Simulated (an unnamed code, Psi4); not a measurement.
# GeF3: results and run times by method

GeF3 has 4 atoms, and is taken here with a charge of −1 and with spin multiplicity 3, which need not be its ground state. A run at the RPA@PBE/def2-TZVPD level (174 basis functions) finished in 6.0 s in the unnamed code, on 4 threads of an Intel Xeon at 2.5 GHz, building on an earlier run.

Neighbour distances: Ge–F 1.79 to 1.86 Å. Single points, run with the unnamed code. Settings: def2-TZVPD (174 functions); unrestricted; no search from other starts; started from an earlier run. Each one ran with 4 threads of an Intel Xeon at 2.5 GHz.

| Method | Energy (hartree) | Correlation energy (hartree) | Wall time | Notes |
| --- | --- | --- | --- | --- |
| PBE-D4 | −2376.17178 | – | 3.6 s |  |
| r²SCAN-D4 | −2376.63138 | – | 6.5 s |  |
| B3LYP-D4 | −2376.80768 | – | 5.5 s |  |
| PBE0-D4 | −2376.21033 | – | 6.0 s |  |
| r²SCAN0-D4 | −2376.56513 | – | 8.5 s |  |
| PBE-QIDH | −2375.84544 | – | 7.0 s | 12 frozen orbitals |
| MP2 | −2374.89139 | −0.99872 | 4.7 s | 12 frozen orbitals |
| RPA@PBE | −2375.30613 | −1.49668 | 6.0 s | 12 frozen orbitals |

No ratio to PBE-D4 is drawn for the higher levels, because of a start from an earlier run. The highest filled level lies above zero in at least one run, where the extra charge is then held only by the finite basis.

Another geometry was used too. Neighbour distances: Ge–F 2.02 Å. Single points, run with Psi4 1.11. Settings: cc-pVDZ (69 functions); unrestricted. Each one ran with 1 thread of an Intel Xeon at 2.8 GHz (Skylake/Cascade Lake).

| Method | Energy (hartree) | Correlation energy (hartree) | Notes |
| --- | --- | --- | --- |
| ωB97M-V | −2376.27075 | – |  |
| B2PLYP | −2375.83325 | – | 12 frozen orbitals; density fitting for correlation |
| MP3 | −2374.23392 | −0.65566 | 12 frozen orbitals |

No ratio to ωB97M-V is drawn for B2PLYP or MP3, since the runs differ in settings. The highest filled level lies above zero in at least one run, where the extra charge is then held only by the finite basis.

The RPA@PBE/def2-TZVPD run was launched with `dft run in.yaml --threads 4 --pin off --events-out ev --progress --plain --max-ram 3916MiB`.

Times are wall-clock times, each measured once on a host shared with other jobs, which makes it rough. The unnamed code was a development build of December 2026, and later builds may differ in speed. Results belong to these settings; their convergence is not shown here.
